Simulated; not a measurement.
# Timings for K7: PBE, RPA@PBE and more

K7 has 7 atoms, and is taken here with a charge of −1 and with spin multiplicity 1. A run at the RPA@PBE/def2-TZVPD level (252 basis functions) took 19 s, on 4 threads of an Arm Neoverse V2, building on an earlier run. Every run below took under a minute.

Neighbour distances: K–K 4.28 to 5.06 Å. Single points, run with an electronic-structure code. Settings: no search from other starts. Each run used 4 threads of an Arm Neoverse V2.

| Method | Basis | Energy (hartree) | Correlation energy (hartree) | HOMO–LUMO gap (eV) | Wall time | Notes |
| --- | --- | --- | --- | --- | --- | --- |
| PBE | def2-TZVPD (252 functions) | −4198.00444 | – | 0.58 | 10 s | started from an earlier run; also forces |
| r²SCAN | def2-TZVPD (252 functions) | −4199.24142 | – | 0.62 | 24 s | started from an earlier run |
| HF | STO-3G (91 functions) | −4151.44932 | – | 3.92 | 0.65 s |  |
| B3LYP | def2-TZVPD (252 functions) | −4199.60837 | – | 1.04 | 21 s | started from an earlier run |
| HSE06 | def2-TZVPD (252 functions) | −4198.27452 | – | 0.67 | 17 s | started from an earlier run |
| PBE0 | def2-TZVPD (252 functions) | −4198.32830 | – | 1.19 | 19 s | started from an earlier run |
| MP2 | def2-TZVPD (252 functions) | −4195.33427 | −1.24672 | – | 13 s | 35 frozen orbitals; started from an earlier run |
| RPA@PBE | def2-TZVPD (252 functions) | −4195.98916 | −1.93595 | – | 19 s | 35 frozen orbitals; started from an earlier run |

No ratio to PBE/def2-TZVPD is drawn for the higher levels, since the runs differ in settings. The highest filled level lies above zero in at least one run, where the extra charge is then held only by the finite basis.

The RPA@PBE/def2-TZVPD run was launched with `dft run in.yaml --threads 4 --pin off --events-out ev --progress --plain --max-ram 4787MiB`.

Each time is the wall time of a single run on a shared host, where other jobs can slow it. The program was a development build of December 2026, and later builds may differ in speed. Results belong to these settings; their convergence is not shown here.
